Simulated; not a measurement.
# What PBE and r²SCAN cost for Rh2Ge

The system is a crystal of composition Rh2Ge. A run at the r²SCAN level (3 atoms, 10×10×10 k mesh) took 3.7 s, on 1 thread of an Intel Xeon 6975P-C (Granite Rapids). Every run below took under a minute.

Cell: 3 atoms, space group Fm-3m, edges of 4.068 Å, angles of 60°, 15.86 Å³ per atom. Single points with forces and stress, run with an electronic-structure code. Settings: a 10×10×10 k mesh; no spin polarisation. Each one ran with 1 thread of an Intel Xeon 6975P-C (Granite Rapids).
- PBE (plane waves to 420 eV with PAW; also bands on a path, DOS, Bader charges, populations and fields on a grid): 19 s; no gap, pressure 0.0 GPa
- r²SCAN (plane waves to 500 eV with PAW): 3.7 s; no gap, pressure −4.9 GPa

No ratio is drawn from the two times, since the runs differ in settings.

The r²SCAN run was launched with `dft run input.yaml --threads 1 --pin off --max-ram 2560MiB --backend cpu --events-out ev --progress --plain --runs-dir out`.

Times are wall-clock times, each measured once on a shared host, where other jobs can slow it. The times of the program are those of a development build of December 2026. The results hold for the settings shown, and need not be converged.
